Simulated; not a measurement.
# Timings for LiGa12O18: PBE, HSE06 and more

The system is a supercell of composition LiGa12O18 with a charge of +1 per cell. A run at the HSE06 level (31 atoms, 1×1×1 shifted k mesh) finished in 5.5 s, on one NVIDIA H100 GPU and 2 threads of an AMD EPYC 7R13 (Zen 3). Every run below took under ten seconds.

Cell: 31 atoms, edges of 9.250, 5.877 and 6.416 Å, angles of 103.3°, 103.9° and 90°, 10.61 Å³ per atom. Single points with forces, computed with an electronic-structure code. Settings: no spin polarisation. Each one ran with one NVIDIA H100 GPU and 2 threads of an AMD EPYC 7R13 (Zen 3).

| Method | Basis | k mesh | Gap (eV) | Largest force (eV/Å) | Wall time |
| --- | --- | --- | --- | --- | --- |
| LDA | PAW (an earlier set), 420 eV | 1×1×1 shifted | 4.05 | 0.289 | 1.9 s |
| PBE | PAW (an earlier set), 420 eV | 2×2×2 shifted | 3.44 | 0.039 | 2.5 s |
| r²SCAN | PAW (an earlier set), 500 eV | 1×1×1 shifted | 4.81 | 0.228 | 2.3 s |
| HSE06 | PAW (an earlier set), 420 eV | 1×1×1 shifted | 6.07 | 0.282 | 5.5 s |

No ratio to PBE is drawn for r²SCAN or HSE06, since the runs differ in settings. From LDA to HSE06 the gap goes from 4.05 to 6.07 eV. At one k point in this cell, the results of HSE06 may be off.

Times are wall-clock times, each measured once on a shared host, where other jobs can slow it. Other jobs may have used the GPU too. The program was a development build of December 2026, and later builds may differ in speed. Gaps lie between the cell's highest filled and lowest empty level on the k mesh. The 1×1×1 mesh is coarse, and a denser one would cost more. The results hold for the settings shown, and need not be converged.
